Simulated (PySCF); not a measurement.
How long does B3LYP take for C14H12O6?

C14H12O6 (SMILES COc1cc2c(cc1O)OCc1c-2oc(CO)cc1=O) has 32 atoms, and is taken here as neutral and with spin multiplicity 1. An NMR calculation at the B3LYP/pcSseg-1 level (400 basis functions) finished in 5.3 min in PySCF, on 1 thread of an Intel Xeon at 2.3 GHz. Every run below took under ten minutes.

Neighbour distances: C–O 1.22 to 1.42 Å, C–C 1.35 to 1.51 Å, O–H 0.96 to 0.97 Å, C–H 1.08 to 1.10 Å. NMR calculations, computed with PySCF 2.14.0 (with in-house routines). Settings: pcSseg-1 (400 functions); density fitting. Each run used 1 thread of an Intel Xeon at 2.3 GHz.

Method  Mean C shielding (ppm)  Mean H shielding (ppm)  HOMO–LUMO gap (eV)  Wall time
PBE     60.0                    26.74                   2.65                6.4 min
B3LYP   56.6                    26.92                   4.02                5.3 min
PBE0    62.9                    26.77                   4.36                5.0 min

On like hardware and at like settings, PBE0 took about 0.78 times as long as PBE. A ratio under one can come from fewer iterations or a quieter host.

Each time is the wall time of a single run on a shared host, where other jobs can slow it. Results belong to these settings; their convergence is not shown here.
